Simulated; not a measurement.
# How long does B3LYP take for C5H12O?

C5H12O (SMILES CCC(C)(C)O) has 18 atoms, and is taken here as neutral and with spin multiplicity 3, which need not be its ground state. A run at the B3LYP/6-31G* level (114 basis functions) finished in 46 s, on 1 thread of an Arm Neoverse V1.

Neighbour distances: C–O 1.43 Å, C–C 1.52 to 1.53 Å, O–H 0.96 Å, C–H 1.09 Å. Single points, computed with an electronic-structure code. Settings: unrestricted. Hardware for each run: 1 thread of an Arm Neoverse V1.
- HF (3-21G, 78 functions): 3.6 s; energy −269.41154 hartree
- B3LYP (6-31G*, 114 functions): 46 s; energy −272.70288 hartree

No ratio is drawn from the two times, since the runs differ in settings.

The B3LYP/6-31G* run was launched with `dft run molecule.yaml --threads 1 --pin off --max-ram 3480MiB --events-out events.jsonl --progress --plain --runs-dir runs`.

Each time is the wall time of a single run on a host shared with other jobs, which makes it rough. The times of the program are those of a development build of December 2026. Unless noted, its times include a search for a lower state from other starts. The results hold for the settings shown, and need not be converged.
